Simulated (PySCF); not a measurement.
# CH6GeNOSi: results and run times by method

CH6GeNOSi has 11 atoms, and is taken here with a charge of −1 and with spin multiplicity 1. A run at the PBE0-D3(BJ)/ma-def2-TZVP level (234 basis functions) took 16 s in PySCF, on 1 thread of an Intel Xeon Platinum 8488C (Sapphire Rapids). Every run below took under a minute.

Neighbour distances include: Ge–Si 2.79 Å, Ge–N 1.80 Å, Si–N 1.82 Å, C–O 1.23 Å. Single points, computed with PySCF 2.14.0 (with in-house routines). Settings: ma-def2-TZVP (234 functions); density fitting. Each one ran with 1 thread of an Intel Xeon Platinum 8488C (Sapphire Rapids).

| Method | Energy (hartree) | HOMO–LUMO gap (eV) | Wall time |
| --- | --- | --- | --- |
| BP86-D3(BJ) | −2538.61722 | 2.60 | 36 s |
| PBE0-D3(BJ) | −2537.72811 | 3.77 | 16 s |

With matching settings and hardware, PBE0-D3(BJ) took about 0.45 times as long as BP86-D3(BJ). A ratio under one can come from fewer iterations or a quieter host. The highest filled level lies above zero in at least one run, where the extra charge is then held only by the finite basis.

Times are wall-clock times, each measured once on a host shared with other jobs, which makes it rough. Results belong to these settings; their convergence is not shown here.
